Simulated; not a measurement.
How long does CCSD(T) take for C4H2N2Se?

C4H2N2Se (SMILES N#Cc1cnc[se]1) has 9 atoms, and is taken here as neutral and with spin multiplicity 1. A run at the CCSD(T)/def2-SVP level (126 basis functions) finished in 27 s, on 2 threads of an Intel Xeon. Every run below took under a minute.

Neighbour distances: C–Se 1.88 to 1.89 Å, C–N 1.16 to 1.36 Å, C–C 1.38 to 1.42 Å, C–H 1.09 Å. Single points, run with an electronic-structure code. Each run used 2 threads of an Intel Xeon.

Method   Basis                       Energy (hartree)  Correlation energy (hartree)  Wall time  Notes
MP2      def2-TZVPP (262 functions)  −2662.70437       −1.27310                      14 s       15 frozen orbitals
CCSD(T)  def2-SVP (126 functions)    −2661.95513       −1.12250                      27 s       15 frozen orbitals

No ratio is drawn from the two times, since the runs differ in settings.

Another geometry was used too. Neighbour distances: C–Se 1.88 Å, C–N 1.15 to 1.34 Å, C–C 1.38 to 1.40 Å, C–H 1.08 Å. Single point, computed with an electronic-structure code. Settings: def2-SVP (126 functions); no search from other starts. r²SCAN-D4 took 2.3 s on 2 threads of an Intel Xeon. Result: energy −2664.00734 hartree.

The CCSD(T)/def2-SVP run was launched with:
    dft run input.yaml --threads 2 --pin off --max-ram 4350MiB --events-out events.jsonl --progress --plain --runs-dir runs

Times are wall-clock times, each measured once on a shared host, where other jobs can slow it. The times of the program are those of a development build of December 2026. Unless noted, its times include a search for a lower state from other starts. Results belong to these settings; their convergence is not shown here.
